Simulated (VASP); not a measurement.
LaSeCl: results and run times by method

The system is a slab of composition LaSeCl. A run at the r²SCAN level (3 atoms, 9×9×1 k mesh) took 11 min in VASP, with 1 MPI rank on an Intel Xeon.

Cell: 3 atoms, edges of 4.160, 4.160 and 32.000 Å, angles of 90°, 90° and 120°. Single points with forces and stress, run with VASP 6.6.1. Settings: a 9×9×1 k mesh; no spin polarisation. Each run used 1 MPI rank on an Intel Xeon.

Method      Basis                     Gap (eV)  Largest force (eV/Å)  Wall time
PBE-D3(BJ)  PAW (Cl, La, Se), 400 eV  2.35      0.001                 2.5 min
r²SCAN      PAW (Cl, La, Se), 440 eV  2.63      0.085                 11 min

No cost ratio is given, since the runs differ in settings. The time of r²SCAN includes a first step with PBE, which took 2.4 min.

Each step of the r²SCAN run was launched with:
    mpirun -np 1 vasp_std > vasp.out

Each time is the wall time of a single run on a host shared with other jobs, which makes it rough. Gaps lie between the cell's highest filled and lowest empty level on the k mesh. The results hold for the settings shown, and need not be converged.
